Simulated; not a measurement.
# How long does r²SCAN take for AlBSnH5O?

AlBSnH5O has 9 atoms, and is taken here as neutral and with spin multiplicity 2. A run at the r²SCAN-D4/def2-SVP level (97 basis functions) finished in 4.2 s, on 2 threads of an Arm Neoverse V2.

Neighbour distances include: Al–Sn 2.66 Å, Al–O 1.67 Å, B–O 1.33 Å, Sn–H 1.79 Å. Single points, run with an electronic-structure code. Settings: unrestricted. Each run used 2 threads of an Arm Neoverse V2.
- r²SCAN-D4 (def2-SVP, 97 functions; no search from other starts; core potential): 4.2 s; energy −559.68287 hartree
- HF (STO-3G, 51 functions): 0.87 s; energy −6303.43284 hartree

No ratio is drawn from the two times, since the runs differ in settings.

The r²SCAN-D4/def2-SVP run was launched with `dft run input.yaml --threads 2 --pin off --max-ram 4350MiB --events-out events.jsonl --progress --plain --runs-dir runs`.

Times are wall-clock times, each measured once on a shared host, where other jobs can slow it. The times of the program are those of a development build of December 2026. Unless noted, its times include a search for a lower state from other starts. The results hold for the settings shown, and need not be converged.
